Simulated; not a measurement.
# C2H6AlNSe at 8 levels of theory: results, times and hardware

C2H6AlNSe (SMILES C=[N][Al]([CH3])[SeH]) has 11 atoms, and is taken here as neutral and with spin multiplicity 1. A run at the CCSD(T)/def2-TZVPP level (267 basis functions) finished in 62 s, on 4 threads of an Intel Xeon 6975P-C (Granite Rapids). Every run below took under five minutes.

Neighbour distances include: Al–Se 2.33 Å, Al–N 1.75 Å, Al–C 1.94 Å, C–N 1.24 Å. Single points, run with an electronic-structure code. Hardware for each run: 4 threads of an Intel Xeon 6975P-C (Granite Rapids).

| Method | Basis | Energy (hartree) | Correlation energy (hartree) | HOMO–LUMO gap (eV) | Dipole (D) | Wall time | Notes |
| --- | --- | --- | --- | --- | --- | --- | --- |
| PBE-D4 | def2-TZVPP (267 functions) | −2778.00896 | – | 3.18 | 2.03 | 1.6 s | also forces |
| r²SCAN-D4 | def2-TZVPP (267 functions) | −2778.56136 | – | 3.65 | 2.19 | 2.6 s | also forces |
| B3LYP-D4 | def2-TZVPP (267 functions) | −2778.75632 | – | 5.08 | 2.14 | 3.2 s | also forces |
| PBE0-D4 | def2-TZVPP (267 functions) | −2778.12085 | – | 5.53 | – | 1.9 s |  |
| ωB97X-V | def2-TZVPP (267 functions) | −2778.37237 | – | 10.18 | – | 4.6 s |  |
| B2PLYP | def2-TZVPP (267 functions) | −2778.06574 | – | – | – | 3.5 s | 17 frozen orbitals |
| MP2 | def2-QZVPP (510 functions) | −2776.85335 | −1.22762 | – | – | 17 s | 17 frozen orbitals |
| CCSD(T) | def2-TZVPP (267 functions) | −2776.52457 | −0.95929 | – | – | 62 s | 17 frozen orbitals |

With matching settings and hardware, r²SCAN-D4/def2-TZVPP took about 1.7 times as long as PBE-D4/def2-TZVPP, and B3LYP-D4/def2-TZVPP about 2.1 times. No ratio to PBE-D4/def2-TZVPP is drawn for the other higher levels, since the runs differ in settings.

The CCSD(T)/def2-TZVPP run was launched with `dft run in.yaml --threads 4 --pin off --events-out ev --progress --plain --max-ram 10444MiB`.

Times are wall-clock times, each measured once on a host shared with other jobs, which makes it rough. The program was a development build of December 2026, and later builds may differ in speed. Unless noted, its times include a search for a lower state from other starts. The results hold for the settings shown, and need not be converged.
